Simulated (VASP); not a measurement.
# AgCl at 2 levels of theory: results, times and hardware

The system is AgCl in a periodic box. A run at the r²SCAN level (2 atoms, 1×1×1 k mesh) took 7.1 min in VASP, with 1 MPI rank on an Intel Xeon 6975P-C (Granite Rapids).

Cell: 2 atoms, edges of 11.000, 10.000 and 10.000 Å, angles of 90°. Single point with forces, computed with VASP 6.6.1. Settings: plane waves to 400 eV with PAW (Ag, Cl); a 1×1×1 k mesh; no spin polarisation. AM05 took 6.8 min with 1 MPI rank on an Intel Xeon Platinum 8375C (Ice Lake). Result: gap 0.19 eV, largest force 0.336 eV/Å.

Cell: 2 atoms, edges of 11.000, 10.000 and 10.000 Å, angles of 90°. Its atoms' positions may differ from those above. Single point with forces, computed with VASP 6.6.1. Settings: plane waves to 590 eV with PAW (Ag, Cl); a 1×1×1 k mesh; no spin polarisation. r²SCAN took 7.1 min with 1 MPI rank on an Intel Xeon 6975P-C (Granite Rapids). Result: gap 2.91 eV, largest force 0.292 eV/Å.

The r²SCAN run was launched with `mpirun -np 1 vasp_gam > vasp.out`.

Times are wall-clock times, each measured once on a host shared with other jobs, which makes it rough. Gaps lie between the cell's highest filled and lowest empty level on the k mesh. The results hold for the settings shown, and need not be converged.
